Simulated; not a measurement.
# CH6AlClSSi at 2 levels of theory: results, times and hardware

CH6AlClSSi has 11 atoms, and is taken here as neutral and with spin multiplicity 3, which need not be its ground state. A run at the r²SCAN0-D3(BJ)/def2-TZVPP level (283 basis functions) needed 58 s, on 4 threads of an Intel Xeon Platinum 8375C (Ice Lake). Every run below took under a minute.

Neighbour distances include: Al–Cl 2.52 Å, Al–S 2.18 Å, C–Cl 1.85 Å, Si–C 1.87 Å. Single point, computed with an electronic-structure code. Settings: def2-TZVPP (283 functions); unrestricted. r²SCAN0-D3(BJ) took 58 s on 4 threads of an Intel Xeon Platinum 8375C (Ice Lake). Result: energy −1431.80460 hartree.

Another geometry was used too. Neighbour distances include: Al–Cl 2.65 Å, Al–S 2.29 Å, C–Cl 1.95 Å, Si–C 1.96 Å. The geometry need not be a minimum. Single point with forces, computed with an electronic-structure code. Settings: cc-pVTZ-DK (250 functions); unrestricted. wPBEh took 17 s on 4 threads of an Intel Xeon Platinum 8375C (Ice Lake). Result: energy −1435.02859 hartree, dipole 1.70 D.

The r²SCAN0-D3(BJ)/def2-TZVPP run was launched with `dft run in.yaml --threads 4 --pin off --events-out ev --progress --plain --max-ram 10444MiB`.

Each time is the wall time of a single run on a host shared with other jobs, which makes it rough. The program was a development build of December 2026, and later builds may differ in speed. Unless noted, its times include a search for a lower state from other starts. The results hold for the settings shown, and need not be converged.
